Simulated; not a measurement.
# What PBE and B2PLYP cost for Al2B

Al2B has 3 atoms, and is taken here as neutral and with spin multiplicity 4, which need not be its ground state. A run at the B2PLYP/def2-QZVPP level (197 basis functions) finished in 14 s, on 1 thread of an Arm Neoverse V2. Every run below took under five minutes.

Neighbour distances: Al–B 2.08 Å. Single points, computed with an electronic-structure code. Settings: def2-QZVPP (197 functions); unrestricted. Each one ran with 1 thread of an Arm Neoverse V2.

| Method | Energy (hartree) | Wall time | Notes |
| --- | --- | --- | --- |
| BLYP | −509.59604 | 23 s |  |
| PBE | −509.28077 | 17 s |  |
| B97M-V | −509.47812 | 49 s |  |
| r²SCAN | −509.50957 | 61 s |  |
| HF | −508.41338 | 29 s |  |
| B3LYP | −509.62957 | 11 s |  |
| PBE0 | −509.31982 | 9.5 s |  |
| ωB97M-V | −509.53869 | 31 s |  |
| B2PLYP | −509.32304 | 14 s | 11 frozen orbitals |

No ratio to PBE is drawn for the higher levels, because of searches for a lower state.

The B2PLYP run was launched with `dft run in.yaml --threads 1 --pin off --events-out ev --progress --plain --max-ram 2393MiB`.

Each time is the wall time of a single run on a shared host, where other jobs can slow it. The times of the program are those of a development build of December 2026. Unless noted, its times include a search for a lower state from other starts. The results hold for the settings shown, and need not be converged.
